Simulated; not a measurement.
# Timings for CH4Al2B: HF and r²SCAN

CH4Al2B (SMILES B[CH]1[Al][AlH]1) has 8 atoms, and is taken here as neutral and with spin multiplicity 2. A run at the r²SCAN-D4/def2-SVP level (84 basis functions) took 4.2 s, on 2 threads of an Intel Xeon Platinum 8259CL (Cascade Lake). Every run below took under ten seconds.

Neighbour distances include: Al–Al 2.55 Å, Al–C 2.05 to 2.07 Å, B–C 1.53 Å, Al–H 1.63 Å. Single points, run with an electronic-structure code. Settings: unrestricted. Each run used 2 threads of an Intel Xeon Platinum 8259CL (Cascade Lake).
- r²SCAN-D4 (def2-SVP, 84 functions; no search from other starts): 4.2 s; energy −549.82491 hartree
- HF (STO-3G, 32 functions): 0.48 s; energy −541.97242 hartree

No cost ratio is given, since the runs differ in settings.

The r²SCAN-D4/def2-SVP run was launched with `dft run input.yaml --threads 2 --pin off --max-ram 4350MiB --events-out events.jsonl --progress --plain --runs-dir runs`.

Each time is the wall time of a single run on a shared host, where other jobs can slow it. The times of the program are those of a development build of December 2026. Unless noted, its times include a search for a lower state from other starts. The results hold for the settings shown, and need not be converged.
